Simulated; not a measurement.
# Timings for AlSiPNH7: BLYP, CCSD(T) and more

AlSiPNH7 (SMILES [AlH2][NH]P[SiH3]) has 11 atoms, and is taken here as neutral and with spin multiplicity 1. A run at the CCSD(T)/def2-TZVPP level (255 basis functions) needed 79 s, on 4 threads of an Arm Neoverse V1. Every run below took under five minutes.

Neighbour distances include: Si–P 2.26 Å, P–N 1.72 Å, Al–N 1.79 Å, P–H 1.43 Å. Single points, computed with an electronic-structure code. Each one ran with 4 threads of an Arm Neoverse V1.

| Method | Basis | Energy (hartree) | Correlation energy (hartree) | HOMO–LUMO gap (eV) | Dipole (D) | Wall time | Notes |
| --- | --- | --- | --- | --- | --- | --- | --- |
| BLYP-D4 | def2-TZVPP (255 functions) | −932.29691 | – | 4.07 | – | 1.9 s |  |
| revPBE-D4 | def2-TZVPP (255 functions) | −932.13370 | – | 4.15 | – | 2.1 s |  |
| B97M-V | def2-TZVPP (255 functions) | −932.08593 | – | 4.54 | – | 10 s |  |
| r²SCAN-D4 | def2-TZVPP (255 functions) | −932.19446 | – | 4.65 | 1.29 | 4.8 s | also forces |
| HSE06-D4 | def2-TZVPP (255 functions) | −931.85428 | – | 5.18 | – | 3.3 s |  |
| LC-ωPBE | def2-TZVPP (255 functions) | −931.99592 | – | 10.51 | – | 2.6 s |  |
| PBE0-D4 | def2-TZVPP (255 functions) | −931.87797 | – | 5.94 | – | 3.1 s |  |
| PBE-QIDH | def2-TZVPP (255 functions) | −931.60376 | – | – | – | 5.5 s | 16 frozen orbitals |
| MP2 | def2-QZVPP (477 functions) | −930.84164 | −0.61843 | – | – | 19 s | 16 frozen orbitals |
| RPA@PBE | def2-TZVPP (255 functions) | −931.18679 | −1.05352 | – | – | 4.4 s | 16 frozen orbitals |
| CCSD(T) | def2-TZVPP (255 functions) | −930.85344 | −0.65958 | – | – | 79 s | 16 frozen orbitals |

On like hardware and at like settings, PBE-QIDH/def2-TZVPP took about 2.8 times as long as BLYP-D4/def2-TZVPP, RPA@PBE/def2-TZVPP about 2.3 times and CCSD(T)/def2-TZVPP about 40 times. No ratio to BLYP-D4/def2-TZVPP is drawn for r²SCAN-D4/def2-TZVPP or MP2/def2-QZVPP, since the runs differ in settings.

The CCSD(T)/def2-TZVPP run was launched with `dft run in.yaml --threads 4 --pin off --events-out ev --progress --plain --max-ram 10444MiB`.

Each time is the wall time of a single run on a shared host, where other jobs can slow it. The times of the program are those of a development build of December 2026. Unless noted, its times include a search for a lower state from other starts. Results belong to these settings; their convergence is not shown here.
